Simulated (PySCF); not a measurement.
# Timings for CCl4: B97-2, PBE0 and more

CCl4 has 5 atoms, and is taken here as neutral and with spin multiplicity 1. A run at the PBE0-D3(BJ)/ma-def2-TZVP level (199 basis functions) needed 6.3 s in PySCF, on 1 thread of an Arm Neoverse V1. Every run below took under ten seconds.

Neighbour distances: Cl–Cl 2.55 Å, C–Cl 1.70 to 1.84 Å. Single points, computed with PySCF 2.14.0 (with in-house routines). Settings: ma-def2-TZVP (199 functions); density fitting. Hardware for each run: 1 thread of an Arm Neoverse V1.

| Method | Energy (hartree) | HOMO–LUMO gap (eV) | Dipole (D) | Wall time |
| --- | --- | --- | --- | --- |
| B97-2 | −1879.04816 | 5.85 | 1.05 | 6.5 s |
| PBE0-D3(BJ) | −1878.28301 | 6.20 | 1.03 | 6.3 s |
| ωB97X-D3(BJ) | −1878.95948 | 10.91 | 0.99 | 8.2 s |

Times are wall-clock times, each measured once on a host shared with other jobs, which makes it rough. The results hold for the settings shown, and need not be converged.
